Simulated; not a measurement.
# C22 at 6 levels of theory: results, times and hardware

C22 has 22 atoms, and is taken here with a charge of +1 and with spin multiplicity 2. A run at the RPA@PBE/def2-SVP level (308 basis functions) finished in 6.0 s, on one NVIDIA H100 GPU and 2 threads of an AMD EPYC 7R13 (Zen 3), building on an earlier run. Every run below took under a minute.

Neighbour distances: C–C 1.25 to 1.49 Å. Single points, computed with an electronic-structure code. Settings: unrestricted; no search from other starts. Each one ran with one NVIDIA H100 GPU and 2 threads of an AMD EPYC 7R13 (Zen 3).
- PBE-D4 (def2-SVP, 308 functions; started from an earlier run): 4.8 s; energy −835.74856 hartree
- r²SCAN-D4 (def2-TZVP, 682 functions; density fitting; started from an earlier run): 11 s; energy −837.13522 hartree
- HSE06-D3(BJ) (def2-TZVPP, 682 functions; density fitting; also forces): 18 s; energy −836.53311 hartree
- PBE0-D4 (def2-SVP, 308 functions; started from an earlier run): 5.5 s; energy −835.69949 hartree
- MP2 (def2-SVP, 308 functions; 22 frozen orbitals; started from an earlier run): 3.9 s; energy −833.73758 hartree, correlation energy −2.25876 hartree
- RPA@PBE (def2-SVP, 308 functions; 22 frozen orbitals; started from an earlier run): 6.0 s; energy −835.19454 hartree, correlation energy −4.07491 hartree

No ratio to PBE-D4/def2-SVP is drawn for the higher levels, because of different settings or a start from an earlier run. ⟨S²⟩ of the unrestricted determinant reaches 7.07, against 0.75 for a pure spin state.

The RPA@PBE/def2-SVP run was launched with `dft run in.yaml --threads 2 --pin off --events-out ev --progress --plain --max-ram 22528MiB --backend cuda --devices 0, --max-vram 18GiB`.

Times are wall-clock times, each measured once on a host shared with other jobs, which makes it rough. Other jobs may have used the GPU too. The program was a development build of December 2026, and later builds may differ in speed. Results belong to these settings; their convergence is not shown here.
